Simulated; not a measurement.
# The cost of calculations on In3P

The system is a crystal of composition In3P. A run at the r²SCAN level (4 atoms, 12×12×12 k mesh) took 30 s, on 1 thread of an AMD EPYC 9R45 (Zen 5).

Cell: 4 atoms, space group R-3m, edges of 7.933 Å, angles of 28.8°, 25.54 Å³ per atom. Single points with forces and stress, computed with an electronic-structure code. Settings: a 12×12×12 k mesh; no spin polarisation. Each one ran with 1 thread of an AMD EPYC 9R45 (Zen 5).

| Method | Basis | Gap (eV) | Pressure (GPa) | Largest force (eV/Å) | Wall time | Notes |
| --- | --- | --- | --- | --- | --- | --- |
| PBE | PAW, 420 eV | none | 0.0 | 0.003 | 55 s | also bands on a path, DOS, Bader charges, populations and fields on a grid |
| r²SCAN | PAW, 500 eV | none | −1.6 | 0.007 | 30 s |  |

No cost ratio is given, since the runs differ in settings.

The r²SCAN run was launched with `dft run input.yaml --threads 1 --pin off --max-ram 2560MiB --backend cpu --events-out ev --progress --plain --runs-dir out`.

Each time is the wall time of a single run on a shared host, where other jobs can slow it. The program was a development build of December 2026, and later builds may differ in speed. Results belong to these settings; their convergence is not shown here.
